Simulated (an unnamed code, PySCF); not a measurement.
C4H13BO: results and run times by method

C4H13BO (SMILES C[BH-](C)[O+](C)C) has 19 atoms, and is taken here as neutral and with spin multiplicity 1. A run at the CCSD(T)/def2-SVP level (149 basis functions) finished in 39 s in the unnamed code, on 4 threads of an Arm Neoverse V1.

Neighbour distances include: C–O 1.42 Å, B–O 1.72 Å, B–C 1.60 Å, C–H 1.09 to 1.10 Å. Single points, run with the unnamed code. Each one ran with 4 threads of an Arm Neoverse V1.

Method      Basis                       Energy (hartree)  Correlation energy (hartree)  HOMO–LUMO gap (eV)  Dipole (D)  Wall time  Notes
LDA         def2-TZVPP (368 functions)  −258.03809        –                             6.04                –           3.4 s
BLYP-D4     def2-TZVPP (368 functions)  −260.30005        –                             6.17                –           8.0 s
B97M-V      def2-TZVPP (368 functions)  −260.40265        –                             6.73                –           24 s
r²SCAN-D4   def2-TZVPP (368 functions)  −260.25248        –                             7.10                4.07        14 s       also forces
HSE06-D4    def2-TZVPP (368 functions)  −260.08145        –                             7.62                –           9.5 s
PBE0-D4     def2-TZVPP (368 functions)  −260.09859        –                             8.39                –           13 s
r²SCANh-D4  def2-TZVPP (368 functions)  −260.24318        –                             7.90                –           17 s
PBE-QIDH    def2-TZVPP (368 functions)  −260.05710        –                             –                   –           19 s       6 frozen orbitals
MP2         def2-TZVPP (368 functions)  −259.74922        −1.08460                      –                   –           14 s       6 frozen orbitals
RPA@PBE     def2-TZVPP (368 functions)  −260.43639        −1.83340                      –                   –           17 s       6 frozen orbitals
CCSD(T)     def2-SVP (149 functions)    −259.36057        −0.98556                      –                   –           39 s       6 frozen orbitals

On like hardware and at like settings, PBE-QIDH/def2-TZVPP took about 0.79 times as long as B97M-V/def2-TZVPP, MP2/def2-TZVPP about 0.58 times and RPA@PBE/def2-TZVPP about 0.69 times. A ratio under one can come from fewer iterations or a quieter host. No ratio to B97M-V/def2-TZVPP is drawn for PBE0-D4/def2-TZVPP, r²SCANh-D4/def2-TZVPP or CCSD(T)/def2-SVP, because of different settings or possibly different loads on the hosts.

Another geometry was used too. Neighbour distances include: C–O 1.41 Å, B–O 1.73 Å, B–C 1.62 Å, C–H 1.09 Å. NMR calculations, computed with PySCF 2.14.0 (with in-house routines). Settings: pcSseg-1 (167 functions); density fitting. Each one ran with 1 thread of an Arm Neoverse V2.

Method  Mean C shielding (ppm)  Mean H shielding (ppm)  HOMO–LUMO gap (eV)  Notes
LDA     148.4                   29.33                   6.24
PBE0    153.2                   29.84                   8.59                also field gradients

The CCSD(T)/def2-SVP run was launched with:
    dft run in.yaml --threads 4 --pin off --events-out ev --progress --plain --max-ram 11315MiB

Times are wall-clock times, each measured once on a host shared with other jobs, which makes it rough. The unnamed code was a development build of December 2026, and later builds may differ in speed. Unless noted, its times include a search for a lower state from other starts. Results belong to these settings; their convergence is not shown here.
